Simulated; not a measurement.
In26P28 at 2 levels of theory: results, times and hardware

The system is a supercell of composition In26P28 with a charge of +1 per cell. A run at the HSE06 level (54 atoms, 1×1×1 shifted k mesh) finished in 1.8 min, on one NVIDIA H100 GPU and 2 threads of an AMD EPYC 7R13 (Zen 3), building on an earlier run. Every run below took under five minutes.

Cell: 54 atoms, edges of 12.533 Å, angles of 60°, 25.78 Å³ per atom. Single points with forces, run with an electronic-structure code. Settings: spin-polarised; total moment held. Each one ran with one NVIDIA H100 GPU and 2 threads of an AMD EPYC 7R13 (Zen 3).

Method  Basis                         k mesh         Gap (eV)  Largest force (eV/Å)  Net moment (μB)  Wall time  Notes
r²SCAN  PAW (an earlier set), 500 eV  2×2×2 shifted  none      0.085                 1.00             22 s
HSE06   PAW (an earlier set), 420 eV  1×1×1 shifted  –         0.497                 –                1.8 min    started from an earlier run; also populations, field gradients and analysis of states

No cost ratio is given, since the runs differ in settings. At one k point in this cell, the results of HSE06 may be off.

Times are wall-clock times, each measured once on a shared host, where other jobs can slow it. Other jobs may have used the GPU too. The program was a development build of December 2026, and later builds may differ in speed. With spin, its times can include a search for a lower state. The results hold for the settings shown, and need not be converged.
